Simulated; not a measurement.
BSiHClF2: results and run times by method

BSiHClF2 (SMILES F[B-](F)=[SiH]Cl) has 6 atoms, and is taken here with a charge of −1 and with spin multiplicity 3, which need not be its ground state. A run at the PBE0/def2-TZVPD level (215 basis functions) took 9.0 s, on 2 threads of an Intel Xeon 6975P-C (Granite Rapids). Every run below took under ten seconds.

Neighbour distances: Si–Cl 2.25 Å, B–Si 2.02 Å, B–F 1.36 to 1.37 Å, Si–H 1.53 Å. Single point, run with an electronic-structure code. Settings: def2-TZVPD (215 functions); unrestricted. PBE0 took 9.0 s on 2 threads of an Intel Xeon 6975P-C (Granite Rapids). Result: energy −974.55250 hartree.

Another geometry was used too. Neighbour distances: Si–Cl 2.18 Å, B–Si 1.87 Å, B–F 1.38 to 1.39 Å, Si–H 1.48 Å. Single point, run with an electronic-structure code. Settings: def2-SVPD (125 functions); unrestricted; no search from other starts. r²SCAN-D4 took 2.2 s on 2 threads of an Intel Xeon 6975P-C (Granite Rapids). Result: energy −974.39095 hartree.

The highest filled level lies above zero in at least one run, where the extra charge is then held only by the finite basis.

The PBE0/def2-TZVPD run was launched with:
    dft run input.yaml --threads 2 --pin off --max-ram 4350MiB --events-out events.jsonl --progress --plain --runs-dir runs

Each time is the wall time of a single run on a shared host, where other jobs can slow it. The times of the program are those of a development build of December 2026. Unless noted, its times include a search for a lower state from other starts. The results hold for the settings shown, and need not be converged.
